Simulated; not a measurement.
# What PBEsol and HSE06 cost for Zr32GeO63

The system is a supercell of composition Zr32GeO63. A run at the HSE06 level (96 atoms, 1×1×1 shifted k mesh) took 68 s, on one NVIDIA H100 GPU and 4 threads of an AMD EPYC 7R13 (Zen 3).

Cell: 96 atoms, edges of 10.256, 10.423 and 10.590 Å, angles of 90°, 99.6° and 90°, 11.63 Å³ per atom. Single point with forces, populations and analysis of states, computed with an electronic-structure code. Settings: plane waves to 420 eV with PAW; a 1×1×1 shifted k mesh; no spin polarisation; symmetry off. HSE06 took 68 s on one NVIDIA H100 GPU and 4 threads of an AMD EPYC 7R13 (Zen 3). Result: gap 1.99 eV, largest force 0.292 eV/Å.

Starting cell: 96 atoms, edges of 10.256, 10.423 and 10.590 Å, angles of 90°, 99.6° and 90°, 11.63 Å³ per atom. Its atoms' positions may differ from those above. Relaxation of the atoms, run with an electronic-structure code. Further output: populations. Settings: plane waves to 420 eV with PAW; a 1×1×1 shifted k mesh; no spin polarisation; symmetry off. PBEsol took 13 s on one NVIDIA GB200 GPU and 8 threads of an Arm Neoverse V2. Result: gap 1.20 eV.

The HSE06 run was launched with `dft run in.yaml --threads 4 --pin off --max-ram 42750MiB --runs-dir r --events-out ev --progress --plain --backend cuda --devices 0, --max-vram 37GiB`.

Times are wall-clock times, each measured once on a host shared with other jobs, which makes it rough. Other jobs may have used the GPU too. The program was a development build of December 2026, and later builds may differ in speed. Gaps lie between the cell's highest filled and lowest empty level on the k mesh. The results hold for the settings shown, and need not be converged.
